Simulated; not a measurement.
# C7H4N2O: results and run times by method

C7H4N2O (SMILES N#Cc1ncccc1C=O) has 14 atoms, and is taken here as neutral and with spin multiplicity 1. A run at the r²SCAN-D4/def2-SVP level (160 basis functions) needed 5.1 s, on 2 threads of an Arm Neoverse V1. Every run below took under ten seconds.

Neighbour distances: C–O 1.20 Å, C–N 1.14 to 1.33 Å, C–C 1.38 to 1.47 Å, C–H 1.08 to 1.11 Å. Single points, computed with an electronic-structure code. Each one ran with 2 threads of an Arm Neoverse V1.

| Method | Basis | Energy (hartree) | HOMO–LUMO gap (eV) | Wall time | Notes |
| --- | --- | --- | --- | --- | --- |
| r²SCAN-D4 | def2-SVP (160 functions) | −453.25076 | 2.99 | 5.1 s | no search from other starts |
| HF | STO-3G (54 functions) | −445.40556 | – | 0.48 s |  |

No ratio is drawn from the two times, since the runs differ in settings.

The r²SCAN-D4/def2-SVP run was launched with `dft run input.yaml --threads 2 --pin off --max-ram 5220MiB --events-out events.jsonl --progress --plain --runs-dir runs`.

Each time is the wall time of a single run on a host shared with other jobs, which makes it rough. The times of the program are those of a development build of December 2026. Unless noted, its times include a search for a lower state from other starts. The results hold for the settings shown, and need not be converged.
